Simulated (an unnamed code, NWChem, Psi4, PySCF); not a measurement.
# What PBE and CCSD(T) cost for GeNH2F

GeNH2F (SMILES [NH2][Ge][F]) has 5 atoms, and is taken here as neutral and with spin multiplicity 1. A run at the CCSD(T)/def2-TZVP level (122 basis functions) finished in PySCF, on 1 thread of an Intel Xeon at 2.7 GHz.

Neighbour distances: Ge–F 1.77 Å, Ge–N 1.81 Å, N–H 1.01 Å. Single points, run with Psi4 1.11. Settings: cc-pVDZ (65 functions).

| Method | Energy (hartree) | Correlation energy (hartree) | HOMO–LUMO gap (eV) | Dipole (D) | Wall time | Hardware | Notes |
| --- | --- | --- | --- | --- | --- | --- | --- |
| PBE | −2232.35192 | – | 4.29 | 2.53 | 29 s | 1 thread, Intel Xeon Platinum 8488C (Sapphire Rapids) | also forces |
| r²SCAN | −2232.74330 | – | 4.67 | 2.63 | 40 s | 1 thread, Intel Xeon Platinum 8488C (Sapphire Rapids) | also forces |
| HF | −2230.44440 | – | 11.95 | 2.77 | 26 s | 1 thread, Intel Xeon Platinum 8375C (Ice Lake) | also forces |
| B3LYP | −2232.87324 | – | 5.86 | 2.60 | 26 s | 1 thread, Intel Xeon Platinum 8488C (Sapphire Rapids) | also forces |
| PBE0 | −2232.40497 | – | 6.26 | 2.62 | 29 s | 1 thread, Intel Xeon Platinum 8488C (Sapphire Rapids) | also forces |
| ωB97M-V | −2232.66860 | – | 10.48 | 2.57 | 66 s | 1 thread, Intel Xeon 6975P-C (Granite Rapids) |  |
| B2PLYP | −2232.29091 | – | – | – | 11 s | 1 thread, Intel Xeon 6975P-C (Granite Rapids) | 11 frozen orbitals; density fitting for correlation |
| MP2 | −2230.90081 | −0.45641 | – | – | 14 s | 1 thread, Intel Xeon Platinum 8375C (Ice Lake) | 11 frozen orbitals |
| MP3 | −2230.91043 | −0.46603 | – | – | 11 s | 1 thread, Intel Xeon 6975P-C (Granite Rapids) | 11 frozen orbitals |
| CCSD | −2230.92070 | −0.47631 | – | – | 18 s | 1 thread, Intel Xeon Platinum 8375C (Ice Lake) | 11 frozen orbitals |
| CCSD(T) | −2230.93284 | −0.48845 | – | – | 23 s | 1 thread, Intel Xeon Platinum 8375C (Ice Lake) | 11 frozen orbitals |

On like hardware and at like settings, B3LYP took about 0.90 times as long as PBE. A ratio under one can come from fewer iterations or a quieter host. No ratio to PBE is drawn for the other higher levels, since the runs differ in hardware or settings. MP2 gives 93 % of the correlation energy of CCSD(T).

The geometry is the same as above. Single points, computed with PySCF 2.14.0. Hardware for each run: 1 thread of an Intel Xeon at 2.7 GHz.

| Method | Basis | Energy (hartree) | Correlation energy (hartree) | HOMO–LUMO gap (eV) | Dipole (D) | Notes |
| --- | --- | --- | --- | --- | --- | --- |
| TPSS | cc-pVTZ (131 functions) | −2232.94584 | – | 4.44 | 2.52 | also forces |
| HF | def2-SVP (70 functions) | −2230.08289 | – | 11.95 | 2.75 | also forces |
| PBE0 | def2-SVP (70 functions) | −2232.05004 | – | 6.26 | 2.63 | also forces |
| B2PLYP | def2-SVP (70 functions) | −2231.96855 | – | – | – | 11 frozen orbitals |
| CCSD(T) | def2-TZVP (122 functions) | −2231.27036 | −0.72308 | – | – | 11 frozen orbitals |

The geometry is the same as above. Single points, run with NWChem 7.3.0.

| Method | Basis | Energy (hartree) | Correlation energy (hartree) | HOMO–LUMO gap (eV) | Dipole (D) | Hardware | Notes |
| --- | --- | --- | --- | --- | --- | --- | --- |
| PBE-D3(0) | STO-3G | −2206.12342 | – | – | – | 1 thread, AMD EPYC 9R45 (Zen 5) |  |
| B3LYP | 6-31G* (69 functions) | −2232.61375 | – | 5.87 | 2.55 | 1 thread, Intel Xeon Platinum 8488C (Sapphire Rapids) | Cartesian functions; also forces |
| MP2 | 6-31G* (64 functions) | −2230.75052 | −0.57843 | – | – | 1 thread, Intel Xeon 6975P-C (Granite Rapids) | 11 frozen orbitals |

No ratio to PBE-D3(0)/STO-3G is drawn for B3LYP/6-31G* or MP2/6-31G*, since the runs differ in hardware and settings.

Neighbour distances at the start: Ge–F 1.74 Å, Ge–N 1.81 Å, N–H 1.06 to 1.07 Å. Geometry optimisations, computed with the unnamed code.

| Method | Basis | Energy (hartree) | Dipole (D) | Hardware | Notes |
| --- | --- | --- | --- | --- | --- |
| BLYP-D4 | def2-SVP (70 functions) | −2232.51529 | 2.53 | 1 thread, Arm Neoverse V2 |  |
| r²SCAN-D4 | def2-mTZVP (80 functions) | −2232.83535 | 2.71 | 2 threads, Arm Neoverse V2 | unrestricted |

The CCSD(T)/def2-TZVP run was launched with `OMP_NUM_THREADS=1 python job.py`.

Times are wall-clock times, each measured once on a host shared with other jobs, which makes it rough. The unnamed code was a development build of December 2026. Results belong to these settings; their convergence is not shown here.
